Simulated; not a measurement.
# Timings for ScSiH3OF2: r²SCANh, CCSD(T) and more

ScSiH3OF2 (SMILES [F][Sc]([F])[O][SiH3]) has 8 atoms, and is taken here as neutral and with spin multiplicity 3, which need not be its ground state. A run at the CCSD(T)/def2-SVP level (106 basis functions) finished in 83 s, on 2 threads of an Arm Neoverse V1.

Neighbour distances: Sc–F 1.84 to 1.93 Å, Sc–O 2.16 Å, Si–O 1.70 Å, Si–H 1.48 to 1.50 Å. Single points, computed with an electronic-structure code. Settings: unrestricted. Hardware for each run: 2 threads of an Arm Neoverse V1.

| Method | Basis | Energy (hartree) | Correlation energy (hartree) | Wall time | Notes |
| --- | --- | --- | --- | --- | --- |
| MP2 | def2-TZVPP (241 functions) | −1325.57021 | −1.10252 | 71 s | 13 frozen orbitals |
| CCSD(T) | def2-SVP (106 functions) | −1324.80246 | −0.88744 | 83 s | 13 frozen orbitals |

No ratio is drawn from the two times, since the runs differ in settings.

Another geometry was used too. Neighbour distances: Sc–F 1.84 Å, Sc–O 1.88 Å, Si–O 1.63 Å, Si–H 1.49 Å. Single point with forces, run with an electronic-structure code. Settings: def2-SVP (106 functions); unrestricted. r²SCANh-D3(BJ)-ATM took 34 s on 4 threads of an Arm Neoverse V2. Result: energy −1326.38456 hartree, dipole 7.30 D.

The CCSD(T)/def2-SVP run was launched with `dft run input.yaml --threads 2 --pin off --max-ram 5220MiB --events-out events.jsonl --progress --plain --runs-dir runs`.

Times are wall-clock times, each measured once on a host shared with other jobs, which makes it rough. The times of the program are those of a development build of December 2026. Unless noted, its times include a search for a lower state from other starts. Results belong to these settings; their convergence is not shown here.
